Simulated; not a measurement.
# How long does CCSD(T) take for C2H8LiNSi?

C2H8LiNSi has 13 atoms, and is taken here as neutral and with spin multiplicity 1. A run at the CCSD(T)/def2-SVP level (109 basis functions) needed 11 s, on 2 threads of an Arm Neoverse V1. Every run below took under a minute.

Neighbour distances include: Si–N 1.70 Å, Si–C 1.90 Å, Li–Si 2.50 Å, C–C 1.53 Å. Single points, computed with an electronic-structure code. Each one ran with 2 threads of an Arm Neoverse V1.

| Method | Basis | Energy (hartree) | Correlation energy (hartree) | Wall time | Notes |
| --- | --- | --- | --- | --- | --- |
| MP2 | def2-TZVPP (266 functions) | −432.07653 | −0.74631 | 8.1 s | 8 frozen orbitals |
| CCSD(T) | def2-SVP (109 functions) | −431.71565 | −0.65090 | 11 s | 8 frozen orbitals |

No cost ratio is given, since the runs differ in settings.

Another geometry was used too. Neighbour distances include: Si–N 1.69 Å, Si–C 1.91 Å, Li–Si 2.86 Å, C–C 1.51 Å. Single point, run with an electronic-structure code. Settings: def2-SVP (109 functions); no search from other starts. r²SCAN-D4 took 2.7 s on 2 threads of an Arm Neoverse V1. Result: energy −432.51618 hartree.

The CCSD(T)/def2-SVP run was launched with `dft run input.yaml --threads 2 --pin off --max-ram 4350MiB --events-out events.jsonl --progress --plain --runs-dir runs`.

Times are wall-clock times, each measured once on a host shared with other jobs, which makes it rough. The program was a development build of December 2026, and later builds may differ in speed. Unless noted, its times include a search for a lower state from other starts. Results belong to these settings; their convergence is not shown here.
